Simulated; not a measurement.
# The cost of calculations on W4Si3

W4Si3 has 7 atoms, and is taken here with a charge of +1 and with spin multiplicity 2. A run at the MP2/def2-TZVP level (271 basis functions) needed 34 s, on 4 threads of an Arm Neoverse V1, building on an earlier run.

Neighbour distances: W–W 2.34 to 3.74 Å, W–Si 2.43 to 2.72 Å, Si–Si 2.32 Å. Single points, computed with an electronic-structure code. Settings: def2-TZVP (271 functions); unrestricted; no search from other starts; core potential; started from an earlier run. Each run used 4 threads of an Arm Neoverse V1.
- PBE-D4 (also forces): 22 s; energy −1136.46237 hartree
- r²SCAN-D4: 2.0 min; energy −1136.72444 hartree
- PBE0-D4: 59 s; energy −1136.25423 hartree
- MP2 (15 frozen orbitals): 34 s; energy −1133.89717 hartree, correlation energy −1.95322 hartree

No ratio to PBE-D4 is drawn for r²SCAN-D4, PBE0-D4 or MP2, since the runs differ in settings. ⟨S²⟩ of the unrestricted determinant reaches 5.46, against 0.75 for a pure spin state.

The MP2 run was launched with `dft run in.yaml --threads 4 --pin off --events-out ev --progress --plain --max-ram 4787MiB`.

Each time is the wall time of a single run on a shared host, where other jobs can slow it. The program was a development build of December 2026, and later builds may differ in speed. The results hold for the settings shown, and need not be converged.
